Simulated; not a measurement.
# C2H4BrClSi: results and run times by method

C2H4BrClSi (SMILES C=C[SiH](Cl)Br) has 9 atoms, and is taken here as neutral and with spin multiplicity 1. A run at the CCSD(T)/def2-TZVPP level (250 basis functions) needed 3.8 min, on 4 threads of an Arm Neoverse V2.

Neighbour distances include: Si–Br 2.21 Å, Si–Cl 2.05 Å, Si–C 1.84 Å, C–C 1.33 Å. Single points, computed with an electronic-structure code. Hardware for each run: 4 threads of an Arm Neoverse V2.

| Method | Basis | Energy (hartree) | Correlation energy (hartree) | HOMO–LUMO gap (eV) | Dipole (D) | Wall time | Notes |
| --- | --- | --- | --- | --- | --- | --- | --- |
| BLYP-D4 | def2-TZVPP (250 functions) | −3402.60207 | – | 5.02 | – | 2.5 s |  |
| revPBE-D4 | def2-TZVPP (250 functions) | −3402.23731 | – | 5.07 | – | 2.5 s |  |
| B97M-V | def2-TZVPP (250 functions) | −3401.95314 | – | 5.63 | – | 13 s |  |
| r²SCAN-D4 | def2-TZVPP (250 functions) | −3402.48795 | – | 5.53 | 2.21 | 6.5 s | also forces |
| HSE06-D4 | def2-TZVPP (250 functions) | −3401.92963 | – | 6.45 | – | 4.5 s |  |
| PBE0-D4 | def2-TZVPP (250 functions) | −3401.94450 | – | 7.23 | – | 4.1 s |  |
| r²SCAN0-D4 | def2-TZVPP (250 functions) | −3402.47335 | – | 7.52 | – | 7.5 s |  |
| B2PLYP | def2-TZVPP (250 functions) | −3401.89944 | – | – | – | 7.0 s | 21 frozen orbitals |
| MP2 | def2-QZVPP (463 functions) | −3400.40299 | −1.26959 | – | – | 26 s | 21 frozen orbitals |
| RPA@PBE | def2-TZVPP (250 functions) | −3400.45509 | −1.45788 | – | – | 5.5 s | 21 frozen orbitals |
| CCSD(T) | def2-TZVPP (250 functions) | −3400.04590 | −0.98705 | – | – | 3.8 min | 21 frozen orbitals |

On like hardware and at like settings, B2PLYP/def2-TZVPP took about 2.8 times as long as BLYP-D4/def2-TZVPP, RPA@PBE/def2-TZVPP about 2.2 times and CCSD(T)/def2-TZVPP about 90 times. No ratio to BLYP-D4/def2-TZVPP is drawn for r²SCAN-D4/def2-TZVPP or MP2/def2-QZVPP, since the runs differ in settings.

The CCSD(T)/def2-TZVPP run was launched with `dft run in.yaml --threads 4 --pin off --events-out ev --progress --plain --max-ram 10444MiB`.

Each time is the wall time of a single run on a shared host, where other jobs can slow it. The program was a development build of December 2026, and later builds may differ in speed. Unless noted, its times include a search for a lower state from other starts. The results hold for the settings shown, and need not be converged.
